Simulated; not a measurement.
# Timings for YNH2F2: HF and r²SCAN

YNH2F2 has 6 atoms, and is taken here as neutral and with spin multiplicity 1. A run at the r²SCAN-D4/def2-SVP level (83 basis functions) took 1.2 s, on 2 threads of an Intel Xeon Platinum 8488C (Sapphire Rapids). Every run below took under ten seconds.

Neighbour distances include: Y–F 1.92 to 2.41 Å, Y–N 2.07 Å, N–F 1.48 Å, Y–H 1.68 Å. Single points, run with an electronic-structure code. Hardware for each run: 2 threads of an Intel Xeon Platinum 8488C (Sapphire Rapids).
- r²SCAN-D4 (def2-SVP, 83 functions; no search from other starts; core potential): 1.2 s; energy −293.64444 hartree, HOMO–LUMO gap 3.62 eV
- HF (STO-3G, 44 functions): 0.34 s; energy −3548.46653 hartree

No cost ratio is given, since the runs differ in settings.

The r²SCAN-D4/def2-SVP run was launched with `dft run input.yaml --threads 2 --pin off --max-ram 5220MiB --events-out events.jsonl --progress --plain --runs-dir runs`.

Each time is the wall time of a single run on a host shared with other jobs, which makes it rough. The program was a development build of December 2026, and later builds may differ in speed. Unless noted, its times include a search for a lower state from other starts. Results belong to these settings; their convergence is not shown here.
